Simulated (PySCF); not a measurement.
CH7FP2Si: results and run times by method

CH7FP2Si (SMILES C[Si](F)(P)P) has 12 atoms, and is taken here as neutral and with spin multiplicity 1. An NMR calculation at the PBE0/pcSseg-1 level (141 basis functions) finished in 17 s in PySCF, on 1 thread of an Intel Xeon at 2.6 GHz. Every run below took under a minute.

Neighbour distances include: Si–P 2.26 Å, Si–F 1.63 Å, Si–C 1.90 Å, P–H 1.39 Å. NMR calculations, run with PySCF 2.14.0 (with in-house routines). Settings: density fitting.

Method  Basis                         Mean C shielding (ppm)  Mean H shielding (ppm)  HOMO–LUMO gap (eV)  Wall time  Hardware                                       Notes
KT2     aug-pcSseg-1 (214 functions)  177.0                   30.23                   4.92                31 s       1 thread, Intel Xeon at 2.6 GHz                continuum solvent, acetonitrile; also field gradients and a triplet excitation
PBE0    pcSseg-1 (141 functions)      179.5                   30.68                   6.91                17 s       1 thread, Intel Xeon at 2.6 GHz                also field gradients
WP04    pcSseg-1 (141 functions)      168.7                   30.92                   6.22                9.9 s      1 thread, Intel Xeon 6975P-C (Granite Rapids)  continuum solvent, acetonitrile

No ratio to KT2/aug-pcSseg-1 is drawn for PBE0/pcSseg-1 or WP04/pcSseg-1, since the runs differ in hardware or settings.

Times are wall-clock times, each measured once on a shared host, where other jobs can slow it. Results belong to these settings; their convergence is not shown here.
